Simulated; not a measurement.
What PBE and CCSD(T) cost for Si5H13I

Si5H13I has 19 atoms, and is taken here as neutral and with spin multiplicity 1. A run at the CCSD(T)/def2-TZVPP level (442 basis functions) finished in 25 s, on one NVIDIA H100 GPU and 4 threads of an AMD EPYC 7R13 (Zen 3). Every run below took under a minute.

Neighbour distances: Si–I 3.08 Å, Si–Si 2.34 to 2.64 Å, Si–H 1.47 to 1.69 Å. The geometry comes from a search for a transition state. Single points, computed with an electronic-structure code. Settings: core potential. Each one ran with one NVIDIA H100 GPU and 4 threads of an AMD EPYC 7R13 (Zen 3).

Method     Basis                       Energy (hartree)  Correlation energy (hartree)  HOMO–LUMO gap (eV)  Wall time  Notes
LDA        def2-TZVPP (442 functions)  −1746.64932       –                             –                   2.6 s
PBE-D4     def2-TZVPP (442 functions)  −1752.21528       –                             –                   2.7 s
B97M-V     def2-TZVPP (442 functions)  −1752.59428       –                             –                   3.2 s
r²SCAN-D4  def2-TZVPP (442 functions)  −1752.96419       –                             –                   2.7 s
B3LYP-D4   def2-TZVPP (442 functions)  −1753.22554       –                             –                   2.6 s
PBE0-D4    def2-TZVPP (442 functions)  −1752.39226       –                             4.16                2.5 s
ωB97M-V    def2-TZVPP (442 functions)  −1752.80293       –                             –                   3.4 s
PBE-QIDH   def2-TZVPP (442 functions)  −1751.78930       –                             –                   3.2 s      29 frozen orbitals
MP2        def2-QZVPP (822 functions)  −1750.30716       −1.39549                      –                   6.0 s      29 frozen orbitals
RPA@PBE    def2-TZVPP (442 functions)  −1750.73578       −1.97837                      –                   4.0 s      29 frozen orbitals
CCSD(T)    def2-TZVPP (442 functions)  −1750.15611       −1.29019                      –                   25 s       29 frozen orbitals

No ratio to PBE-D4/def2-TZVPP is drawn for the higher levels, because of different settings or a GPU on a shared host.

The CCSD(T)/def2-TZVPP run was launched with:
    dft run in.yaml --threads 4 --pin off --events-out ev --progress --plain --max-ram 41984MiB --backend cuda --devices 0, --max-vram 37GiB

Each time is the wall time of a single run on a shared host, where other jobs can slow it. Other jobs may have used the GPU too. The program was a development build of December 2026, and later builds may differ in speed. Unless noted, its times include a search for a lower state from other starts. The results hold for the settings shown, and need not be converged.
